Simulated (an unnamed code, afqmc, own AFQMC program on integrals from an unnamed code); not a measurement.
# WN3H4 at 8 levels of theory: results, times and hardware

WN3H4 has 8 atoms, and is taken here as neutral and with spin multiplicity 4, which need not be its ground state. A run at the CCSD(T)/def2-QZVPP level (372 basis functions) needed 4.1 min in the unnamed code, on one NVIDIA H100 GPU and 1 thread of an AMD EPYC 7R13 (Zen 3).

Neighbour distances: W–N 1.76 to 1.97 Å, N–H 1.02 Å. Single points, run with the unnamed code. Settings: unrestricted; core potential. Hardware for each run: one NVIDIA H100 GPU and 1 thread of an AMD EPYC 7R13 (Zen 3).

| Method | Basis | Energy (hartree) | Correlation energy (hartree) | Wall time | Notes |
| --- | --- | --- | --- | --- | --- |
| PBE | def2-TZVP (157 functions) | −233.63262 | – | 4.2 s |  |
| r²SCAN | def2-TZVP (157 functions) | −233.73350 | – | 5.5 s |  |
| B3LYP | def2-TZVP (157 functions) | −233.80578 | – | 2.4 s |  |
| PBE0 | def2-TZVP (157 functions) | −233.57502 | – | 4.4 s |  |
| ωB97M-V | def2-TZVP (157 functions) | −233.61457 | – | 6.5 s |  |
| B2PLYP | def2-TZVP (157 functions) | −233.44861 | – | 4.3 s | 7 frozen orbitals |
| CCSD(T) | def2-TZVPP (205 functions) | −232.97292 | −0.84439 | 21 s | 7 frozen orbitals |
| CCSD(T) | def2-QZVPP (372 functions) | −233.03027 | −0.89228 | 4.1 min | 7 frozen orbitals |

No ratio to PBE/def2-TZVP is drawn for the higher levels, because of different settings or searches for a lower state. ⟨S²⟩ of the unrestricted determinant reaches 3.99, against 3.75 for a pure spin state.

The geometry is the same as above. Single point, run with afqmc (an in-house AFQMC program). Settings: def2-SVP (94 functions); unrestricted; 25 correlated electrons; integrals made beforehand. AFQMC/CISD (phaseless, with the CISD trial state; statistical error 0.60 millihartree) result: energy −232.59045 hartree.

The CCSD(T)/def2-QZVPP run was launched with `dft run in.yaml --threads 1 --pin off --events-out ev --progress --plain --max-ram 24576MiB --backend cuda --devices 0, --max-vram 18GiB`.

Times are wall-clock times, each measured once on a shared host, where other jobs can slow it. Other jobs may have used the GPU too. The times of the unnamed code are those of a development build of December 2026. Unless noted, its times include a search for a lower state from other starts. Results belong to these settings; their convergence is not shown here.
